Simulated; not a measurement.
# P2HF: results and run times by method

P2HF has 4 atoms, and is taken here as neutral and with spin multiplicity 1. A run at the CCSDT(Q)/cc-pVTZ level (112 basis functions) finished in 46 s, on one NVIDIA H100 GPU and 2 threads of an AMD EPYC 7R13 (Zen 3). Every run below took under a minute.

Neighbour distances: P–P 1.89 Å, P–F 1.58 Å, P–H 1.41 Å. Single points, computed with an electronic-structure code.

| Method | Basis | Energy (hartree) | Correlation energy (hartree) | Wall time | Hardware | Notes |
| --- | --- | --- | --- | --- | --- | --- |
| PBE | cc-pVTZ (112 functions) | −782.78322 | – | 1.8 s | 1 thread, AMD EPYC 7R13 (Zen 3) | unrestricted |
| revPBE | cc-pVTZ (112 functions) | −783.02723 | – | 1.9 s | 1 thread, AMD EPYC 7R13 (Zen 3) | unrestricted |
| r²SCAN | cc-pVTZ (112 functions) | −783.09755 | – | 4.9 s | 1 thread, AMD EPYC 7R13 (Zen 3) | unrestricted |
| HF | cc-pVTZ (112 functions) | −781.52804 | – | 8.5 s | 1 thread, AMD EPYC 7R13 (Zen 3) | unrestricted |
| B3LYP | cc-pVTZ (112 functions) | −783.22323 | – | 2.8 s | 1 thread, AMD EPYC 7R13 (Zen 3) | unrestricted |
| PBE0 | cc-pVTZ (112 functions) | −782.83312 | – | 3.1 s | 1 thread, AMD EPYC 7R13 (Zen 3) | unrestricted |
| ωB97M-V | cc-pVTZ (112 functions) | −783.12186 | – | 9.5 s | 1 thread, AMD EPYC 7R13 (Zen 3) | unrestricted |
| B2PLYP | cc-pVTZ (112 functions) | −782.89146 | – | 7.0 s | 1 thread, AMD EPYC 7R13 (Zen 3) | 11 frozen orbitals; unrestricted |
| MP2 | def2-SVP (55 functions) | −783.10625 | −0.41220 | 1.8 s | 1 thread, Arm Neoverse V1 | 11 frozen orbitals; unrestricted; scalar-relativistic |
| RPA@PBE | cc-pVTZ (112 functions) | −782.36576 | −0.88093 | 2.7 s | 1 thread, AMD EPYC 7R13 (Zen 3) | 11 frozen orbitals; unrestricted |
| CCSD(T) | cc-pVTZ (112 functions) | −782.12268 | −0.59477 | 4.0 s | 1 thread, AMD EPYC 7R13 (Zen 3) | 11 frozen orbitals |
| CCSDT | STO-3G (24 functions) | −772.42362 | −0.12589 | 1.2 s | 1 thread, Arm Neoverse V1 | 11 frozen orbitals; also forces |
| CCSDT(Q) | cc-pVTZ (112 functions) | −782.12568 | −0.59777 | 46 s | 1 × NVIDIA H100 + 2 threads, AMD EPYC 7R13 (Zen 3) | 11 frozen orbitals |

No ratio to PBE/cc-pVTZ is drawn for the higher levels, because of different hardware or settings or searches for a lower state. CCSDT(Q)/cc-pVTZ lies 3.00 millihartree below CCSD(T)/cc-pVTZ.

The CCSDT(Q)/cc-pVTZ run was launched with `dft run in.yaml --threads 2 --pin off --events-out ev --progress --plain --max-ram 24576MiB --backend cuda --devices 0, --max-vram 18GiB`.

Each time is the wall time of a single run on a shared host, where other jobs can slow it. Other jobs may have used the GPU too. The times of the program are those of a development build of December 2026. Unless noted, its times include a search for a lower state from other starts. The results hold for the settings shown, and need not be converged.
